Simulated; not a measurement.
What HF and r²SCAN cost for GaH2SO

GaH2SO has 5 atoms, and is taken here with a charge of +1 and with spin multiplicity 3, which need not be its ground state. A run at the r²SCAN-D4/def2-SVP level (74 basis functions) took 4.8 s, on 1 thread of an Intel Xeon Platinum 8375C (Ice Lake). Every run below took under ten seconds.

Neighbour distances: Ga–S 2.40 Å, Ga–O 2.25 Å, O–H 0.97 Å. Single points, run with an electronic-structure code. Settings: unrestricted. Each one ran with 1 thread of an Intel Xeon Platinum 8375C (Ice Lake).

Method     Basis                    Energy (hartree)  Wall time  Notes
r²SCAN-D4  def2-SVP (74 functions)  −2398.67784       4.8 s      no search from other starts
HF         STO-3G (34 functions)    −2368.99532       6.3 s

No ratio is drawn from the two times, since the runs differ in settings. ⟨S²⟩ of the unrestricted determinant reaches 2.84, against 2.00 for a pure spin state.

The r²SCAN-D4/def2-SVP run was launched with:
    dft run input.yaml --threads 1 --pin off --max-ram 2610MiB --events-out events.jsonl --progress --plain --runs-dir runs

Times are wall-clock times, each measured once on a shared host, where other jobs can slow it. The times of the program are those of a development build of December 2026. Unless noted, its times include a search for a lower state from other starts. Results belong to these settings; their convergence is not shown here.
